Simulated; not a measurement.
# Timings for BGeHSF: HF and r²SCAN

BGeHSF (SMILES B=[S]=[Ge][F]) has 5 atoms, and is taken here as neutral and with spin multiplicity 2. A run at the r²SCAN-D4/def2-SVP level (83 basis functions) finished in 2.4 s, on 1 thread of an Intel Xeon 6975P-C (Granite Rapids).

Neighbour distances: Ge–S 2.36 Å, Ge–F 1.84 Å, B–S 1.67 Å, B–H 1.15 Å. Single points, computed with an electronic-structure code. Settings: unrestricted. Hardware for each run: 1 thread of an Intel Xeon 6975P-C (Granite Rapids).
- r²SCAN-D4 (def2-SVP, 83 functions; no search from other starts): 2.4 s; energy −2599.90722 hartree
- HF (STO-3G, 38 functions): 0.88 s; energy −2567.83538 hartree

No cost ratio is given, since the runs differ in settings.

The r²SCAN-D4/def2-SVP run was launched with `dft run input.yaml --threads 1 --pin off --max-ram 2610MiB --events-out events.jsonl --progress --plain --runs-dir runs`.

Times are wall-clock times, each measured once on a shared host, where other jobs can slow it. The program was a development build of December 2026, and later builds may differ in speed. Unless noted, its times include a search for a lower state from other starts. The results hold for the settings shown, and need not be converged.
